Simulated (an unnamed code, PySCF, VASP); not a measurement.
Timings for CH3Cl: PBE, G₀W₀@PBE0 and more

The system is CH3Cl in a periodic box.

Cell: 5 atoms, edges of 12.767, 13.267 and 13.767 Å, angles of 90°. Single points, run with the unnamed code. Settings: a 1×1×1 k mesh; no spin polarisation. Hardware for each run: one NVIDIA H100 GPU and 2 threads of an AMD EPYC 7R13 (Zen 3).

Method        Basis        Gap (eV)  Largest force (eV/Å)  Wall time  Notes
PBE           PAW, 420 eV  6.19      0.021                 2.8 s      also forces
RPBE          PAW, 420 eV  6.14      0.212                 2.5 s      also forces
r²SCAN        PAW, 500 eV  6.98      0.285                 3.5 s      also forces
HSE06-D3(BJ)  PAW, 420 eV  7.54      –                     3.4 s

No ratio to PBE is drawn for r²SCAN or HSE06-D3(BJ), since the runs differ in settings. The gap is 1.35 eV wider with HSE06-D3(BJ) than with PBE.

Another structure of this composition: 5 atoms, edges of 12.000, 11.000 and 11.000 Å, angles of 90°. Single points, computed with PySCF 2.14.0. Settings: Gaussian basis def2-svp (all-electron); a 1×1×1 k mesh; no spin polarisation; integrals read from an earlier run. Each one ran with 2 threads of an Intel Xeon at 2.7 GHz.

Method     Gap (eV)  Correlation energy (eV/atom)  Notes
RPA@PBE    –         −2.564                        6 frozen bands
G₀W₀@PBE0  14.52     –                             6 frozen bands

The 14.52 eV of G₀W₀@PBE0 is a quasiparticle gap; its starting point has 9.64 eV.

Cell: 5 atoms, edges of 12.767, 13.267 and 13.767 Å, angles of 90°. Single points with forces and stress, run with VASP 6.6.1. Settings: a 1×1×1 k mesh; no spin polarisation.

Method        Basis                   Gap (eV)  Largest force (eV/Å)  Notes
PBE           PAW (C, Cl, H), 520 eV  6.22      0.119                 also fields on a grid
r²SCAN        PAW (C, Cl, H), 580 eV  7.02      0.225
HSE06-D3(BJ)  PAW (C, Cl, H), 520 eV  7.55      0.471

The gap is 1.33 eV wider with HSE06-D3(BJ) than with PBE.

The G₀W₀@PBE0 run was launched with:
    OMP_NUM_THREADS=2 python -u run.py > log

Each time is the wall time of a single run on a host shared with other jobs, which makes it rough. Other jobs may have used the GPU too. The unnamed code was a development build of December 2026, and later builds may differ in speed. Gaps lie between the cell's highest filled and lowest empty level on the k mesh. The results hold for the settings shown, and need not be converged.
